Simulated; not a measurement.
# What r²SCAN and CCSD(T) cost for BSiPH4F

BSiPH4F (SMILES FB[SiH]=[PH2+]) has 8 atoms, and is taken here with a charge of +1 and with spin multiplicity 1. A run at the CCSD(T)/def2-TZVP level (160 basis functions) finished in 9.9 s, on 2 threads of an Intel Xeon 6975P-C (Granite Rapids). Every run below took under a minute.

Neighbour distances include: Si–P 2.22 Å, B–Si 2.00 Å, B–F 1.30 Å, P–H 1.40 to 1.41 Å. Single points, computed with an electronic-structure code. Each one ran with 2 threads of an Intel Xeon 6975P-C (Granite Rapids).

| Method | Basis | Energy (hartree) | HOMO–LUMO gap (eV) | Wall time | Notes |
| --- | --- | --- | --- | --- | --- |
| r²SCAN-D4 | def2-SVP (84 functions) | −757.24637 | 2.89 | 0.66 s | no search from other starts |
| HF | STO-3G (32 functions) | −747.10926 | – | 0.08 s |  |

No ratio is drawn from the two times, since the runs differ in settings.

Another geometry was used too. Neighbour distances include: Si–P 2.17 Å, B–Si 2.08 Å, B–F 1.30 Å, P–H 1.41 Å. Single point, computed with an electronic-structure code. Settings: def2-TZVP (160 functions). CCSD(T) (12 frozen orbitals) took 9.9 s on 2 threads of an Intel Xeon 6975P-C (Granite Rapids). Result: energy −756.59629 hartree, correlation energy −0.64792 hartree.

The CCSD(T)/def2-TZVP run was launched with `dft run input.yaml --threads 2 --pin off --max-ram 4350MiB --events-out events.jsonl --progress --plain --runs-dir runs`.

Each time is the wall time of a single run on a host shared with other jobs, which makes it rough. The program was a development build of December 2026, and later builds may differ in speed. Unless noted, its times include a search for a lower state from other starts. Results belong to these settings; their convergence is not shown here.
